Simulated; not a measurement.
# How long does CCSD(T) take for CH4OSSi?

CH4OSSi (SMILES C1O[SiH2]S1) has 8 atoms, and is taken here as neutral and with spin multiplicity 1. A run at the CCSD(T)/def2-TZVPP level (202 basis functions) finished in 65 s, on 2 threads of an Arm Neoverse V1. Every run below took under five minutes.

Neighbour distances include: Si–S 2.12 Å, C–S 1.86 Å, Si–O 1.66 Å, C–O 1.42 Å. Single points, computed with an electronic-structure code. Hardware for each run: 2 threads of an Arm Neoverse V1.

| Method | Basis | Energy (hartree) | Correlation energy (hartree) | HOMO–LUMO gap (eV) | Dipole (D) | Wall time | Notes |
| --- | --- | --- | --- | --- | --- | --- | --- |
| LDA | def2-TZVPP (202 functions) | −800.08381 | – | 4.21 | – | 1.7 s |  |
| revPBE-D4 | def2-TZVPP (202 functions) | −803.37440 | – | 4.47 | – | 2.4 s |  |
| B97M-V | def2-TZVPP (202 functions) | −803.32733 | – | 5.03 | – | 12 s |  |
| r²SCAN-D4 | def2-TZVPP (202 functions) | −803.41211 | – | 5.03 | 0.28 | 6.0 s | also forces |
| HSE06-D4 | def2-TZVPP (202 functions) | −803.12208 | – | 5.75 | – | 3.4 s |  |
| PBE0-D4 | def2-TZVPP (202 functions) | −803.14201 | – | 6.53 | – | 3.3 s |  |
| r²SCAN0-D4 | def2-TZVPP (202 functions) | −803.38945 | – | 6.92 | – | 6.0 s |  |
| B2PLYP | def2-TZVPP (202 functions) | −803.19244 | – | – | – | 6.0 s | 12 frozen orbitals |
| MP2 | def2-QZVPP (374 functions) | −802.40398 | −0.74643 | – | – | 21 s | 12 frozen orbitals |
| RPA@PBE | def2-TZVPP (202 functions) | −802.72280 | −1.14441 | – | – | 5.5 s | 12 frozen orbitals |
| CCSD(T) | def2-TZVPP (202 functions) | −802.39104 | −0.75929 | – | – | 65 s | 12 frozen orbitals |

On like hardware and at like settings, B2PLYP/def2-TZVPP took about 3.6 times as long as LDA/def2-TZVPP, RPA@PBE/def2-TZVPP about 3.3 times and CCSD(T)/def2-TZVPP about 39 times. No ratio to LDA/def2-TZVPP is drawn for r²SCAN-D4/def2-TZVPP or MP2/def2-QZVPP, since the runs differ in settings.

The CCSD(T)/def2-TZVPP run was launched with `dft run in.yaml --threads 2 --pin off --events-out ev --progress --plain --max-ram 4352MiB`.

Times are wall-clock times, each measured once on a shared host, where other jobs can slow it. The times of the program are those of a development build of December 2026. Unless noted, its times include a search for a lower state from other starts. The results hold for the settings shown, and need not be converged.
